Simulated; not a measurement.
# What PBE and CCSD(T) cost for C3H2BS

C3H2BS has 7 atoms, and is taken here with a charge of +1 and with spin multiplicity 1. A run at the CCSD(T)/def2-TZVPP level (194 basis functions) finished in 2.2 min, on 2 threads of an Arm Neoverse V2. Every run below took under five minutes.

Neighbour distances include: C–S 1.61 Å, C–C 1.24 Å, B–C 1.38 to 1.41 Å, S–H 1.36 Å. Single points, run with an electronic-structure code. Settings: def2-TZVPP (194 functions). Each run used 2 threads of an Arm Neoverse V2.
- PBE-D4: 3.9 s; energy −537.78791 hartree
- r²SCAN-D4: 7.5 s; energy −538.02237 hartree
- B3LYP-D4: 3.7 s; energy −538.16760 hartree
- PBE0-D4: 3.7 s; energy −537.80999 hartree, HOMO–LUMO gap 2.00 eV
- ωB97M-V: 26 s; energy −538.04655 hartree
- CCSD(T) (9 frozen orbitals): 2.2 min; energy −537.32354 hartree, correlation energy −0.75087 hartree

On like hardware and at like settings, r²SCAN-D4 took about 1.9 times as long as PBE-D4, ωB97M-V about 6.7 times and CCSD(T) about 34 times.

The CCSD(T) run was launched with `dft run in.yaml --threads 2 --pin off --events-out ev --progress --plain --max-ram 4352MiB`.

Times are wall-clock times, each measured once on a shared host, where other jobs can slow it. The times of the program are those of a development build of December 2026. Unless noted, its times include a search for a lower state from other starts. Results belong to these settings; their convergence is not shown here.
